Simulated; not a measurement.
# N2Se: results and run times by method

N2Se (SMILES N#[Se]#N) has 3 atoms, and is taken here as neutral and with spin multiplicity 1. A geometry optimisation at the PBE0/def2-TZVP level (110 basis functions) finished in 15 s, on 1 thread of an Arm Neoverse V2. Every run below took under a minute.

Neighbour distances: N–Se 1.57 Å. Single points, computed with an electronic-structure code. Each one ran with 1 thread of an Intel Xeon Platinum 8259CL (Cascade Lake).
- r²SCAN-D4 (def2-SVP, 60 functions; no search from other starts): 1.2 s; energy −2510.38532 hartree
- HF (STO-3G, 28 functions): 2.0 s; energy −2480.58806 hartree

No ratio is drawn from the two times, since the runs differ in settings.

Neighbour distances at the start: N–Se 1.57 Å. Geometry optimisation, run with an electronic-structure code. Settings: def2-TZVP (110 functions). PBE0 took 15 s on 1 thread of an Arm Neoverse V2. Result: energy −2510.46166 hartree.

The PBE0/def2-TZVP run was launched with `dft run in.yaml --threads 1 --pin off --events-out ev --progress --plain --max-ram 2176MiB`.

Times are wall-clock times, each measured once on a host shared with other jobs, which makes it rough. The program was a development build of December 2026, and later builds may differ in speed. Unless noted, its times include a search for a lower state from other starts. Results belong to these settings; their convergence is not shown here.
